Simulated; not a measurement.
# How long does PBE0 take for C3H9B?

C3H9B has 13 atoms, and is taken here with a charge of −1 and with spin multiplicity 2. A run at the PBE0-D4/def2-TZVPD level (229 basis functions) needed 13 s, on 4 threads of an Arm Neoverse V1, building on an earlier run.

Neighbour distances: B–C 1.58 Å, C–H 1.10 to 1.11 Å. Single points, run with an electronic-structure code. Settings: def2-TZVPD (229 functions); unrestricted; no search from other starts; started from an earlier run. Each one ran with 4 threads of an Arm Neoverse V1.
- PBE-D4: 11 s; energy −144.41361 hartree
- r²SCAN-D4: 18 s; energy −144.52846 hartree
- PBE0-D4: 13 s; energy −144.44285 hartree

No ratio to PBE-D4 is drawn for r²SCAN-D4 or PBE0-D4, because of a start from an earlier run. The highest filled level lies above zero in at least one run, where the extra charge is then held only by the finite basis.

The PBE0-D4 run was launched with `dft run in.yaml --threads 4 --pin off --events-out ev --progress --plain --max-ram 3916MiB`.

Each time is the wall time of a single run on a host shared with other jobs, which makes it rough. The program was a development build of December 2026, and later builds may differ in speed. The results hold for the settings shown, and need not be converged.
